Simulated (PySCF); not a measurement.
# The cost of calculations on C4H6N

C4H6N has 11 atoms, and is taken here with a charge of +1 and with spin multiplicity 3, which need not be its ground state. A run at the ωB97X-D3(BJ)/ma-def2-TZVP level (211 basis functions) needed 20 s in PySCF, on 1 thread of an Arm Neoverse V2. Every run below took under a minute.

Neighbour distances: C–N 1.17 Å, C–C 1.39 to 1.49 Å, C–H 1.10 Å. Single points, run with PySCF 2.14.0 (with in-house routines). Settings: unrestricted; density fitting. Hardware for each run: 1 thread of an Arm Neoverse V2.
- TPSS-D3(BJ) (6-31+G*, 102 functions): 14 s; energy −210.37013 hartree
- ωB97X-D3(BJ) (ma-def2-TZVP, 211 functions): 20 s; energy −210.47406 hartree

No ratio is drawn from the two times, since the runs differ in settings.

Each time is the wall time of a single run on a host shared with other jobs, which makes it rough. Results belong to these settings; their convergence is not shown here.
